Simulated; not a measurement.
# C4H6OSSi: results and run times by method

C4H6OSSi (SMILES OC1=C[SiH](S)C=C1) has 13 atoms, and is taken here as neutral and with spin multiplicity 1. A run at the CCSD(T)/def2-SVP level (136 basis functions) needed 57 s, on 2 threads of an Intel Xeon at 2.5 GHz (Skylake/Cascade Lake). Every run below took under a minute.

Neighbour distances include: Si–S 2.15 Å, Si–C 1.85 to 1.89 Å, C–O 1.35 Å, C–C 1.35 to 1.49 Å. Single points, run with an electronic-structure code. Each run used 2 threads of an Intel Xeon at 2.5 GHz (Skylake/Cascade Lake).

| Method | Basis | Energy (hartree) | Correlation energy (hartree) | Wall time | Notes |
| --- | --- | --- | --- | --- | --- |
| MP2 | def2-TZVPP (323 functions) | −917.56369 | −1.15730 | 44 s | 15 frozen orbitals |
| CCSD(T) | def2-SVP (136 functions) | −916.91873 | −1.01987 | 57 s | 15 frozen orbitals |

No cost ratio is given, since the runs differ in settings.

Another geometry was used too. Neighbour distances include: Si–S 2.16 Å, Si–C 1.87 to 1.89 Å, C–O 1.35 Å, C–C 1.33 to 1.46 Å. Single point, run with an electronic-structure code. Settings: def2-SVP (136 functions); no search from other starts. r²SCAN-D4 took 7.6 s on 2 threads of an Intel Xeon at 2.5 GHz (Skylake/Cascade Lake). Result: energy −918.37482 hartree, HOMO–LUMO gap 3.07 eV.

The CCSD(T)/def2-SVP run was launched with `dft run input.yaml --threads 2 --pin off --max-ram 5220MiB --events-out events.jsonl --progress --plain --runs-dir runs`.

Each time is the wall time of a single run on a shared host, where other jobs can slow it. The times of the program are those of a development build of December 2026. Unless noted, its times include a search for a lower state from other starts. Results belong to these settings; their convergence is not shown here.
